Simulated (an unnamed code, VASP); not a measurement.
# BP2 at 2 levels of theory: results, times and hardware

The system is a crystal of composition BP2. A run at the r²SCAN level (12 atoms, 7×7×7 k mesh) finished in 5.2 min in VASP, with 1 MPI rank on an Intel Xeon (Emerald Rapids).

Starting cell: 12 atoms, space group Pa-3, edges of 5.670 Å, angles of 90°, 15.19 Å³ per atom. Relaxation of cell and atoms, run with the unnamed code. Settings: plane waves to 420 eV with PAW; a 3×3×3 k mesh; no spin polarisation; PBE. Result: relaxed volume 12.16 Å³/atom, no gap.

Another cell: 12 atoms, space group Pa-3, edges of 5.327 Å, angles of 90°, 12.60 Å³ per atom. Single point with forces and stress, computed with VASP 6.6.1. Settings: plane waves to 550 eV with PAW (B, P); a 7×7×7 k mesh; no spin polarisation. r²SCAN took 5.2 min with 1 MPI rank on an Intel Xeon (Emerald Rapids). Result: no gap, pressure −4.4 GPa, largest force 0.445 eV/Å.

The time of r²SCAN includes a first step with PBE, which took 80 s.

Each step of the r²SCAN run was launched with `mpirun -np 1 vasp_std > vasp.out`.

Times are wall-clock times, each measured once on a host shared with other jobs, which makes it rough. The unnamed code was a development build of December 2026. The results hold for the settings shown, and need not be converged.
